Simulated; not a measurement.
# Li5H6: results and run times by method

Li5H6 has 11 atoms, and is taken here as neutral and with spin multiplicity 2. A run at the CCSD(T)/def2-TZVPP level (179 basis functions) took 4.5 min, on 4 threads of an Arm Neoverse V2, building on an earlier run.

Neighbour distances: Li–Li 2.59 to 3.09 Å, Li–H 1.67 to 1.89 Å, H–H 0.75 Å. No bond of normal length joins Li5H4 and H2, which come within 2.04 Å. Single points, computed with an electronic-structure code. Settings: unrestricted; no search from other starts; started from an earlier run. Each one ran with 4 threads of an Arm Neoverse V2.

| Method | Basis | Energy (hartree) | Correlation energy (hartree) | Dipole (D) | Wall time | Notes |
| --- | --- | --- | --- | --- | --- | --- |
| PBE-D4 | def2-TZVP (106 functions) | −41.06407 | – | 2.16 | 1.2 s | also forces |
| r²SCAN-D4 | def2-TZVP (106 functions) | −41.16612 | – | – | 2.1 s |  |
| PBE0-D4 | def2-TZVP (106 functions) | −41.09387 | – | – | 1.2 s |  |
| r²SCAN0-D4 | def2-TZVP (106 functions) | −41.16397 | – | – | 2.2 s |  |
| PBE-QIDH | def2-TZVP (106 functions) | −41.09572 | – | – | 1.4 s | no frozen orbitals |
| CCSD(T) | def2-TZVPP (179 functions) | −41.11369 | −0.37913 | – | 4.5 min | no frozen orbitals |

No ratio to PBE-D4/def2-TZVP is drawn for the higher levels, since the runs differ in settings.

The CCSD(T)/def2-TZVPP run was launched with `dft run in.yaml --threads 4 --pin off --events-out ev --progress --plain --max-ram 3916MiB`.

Times are wall-clock times, each measured once on a host shared with other jobs, which makes it rough. The times of the program are those of a development build of December 2026. The results hold for the settings shown, and need not be converged.
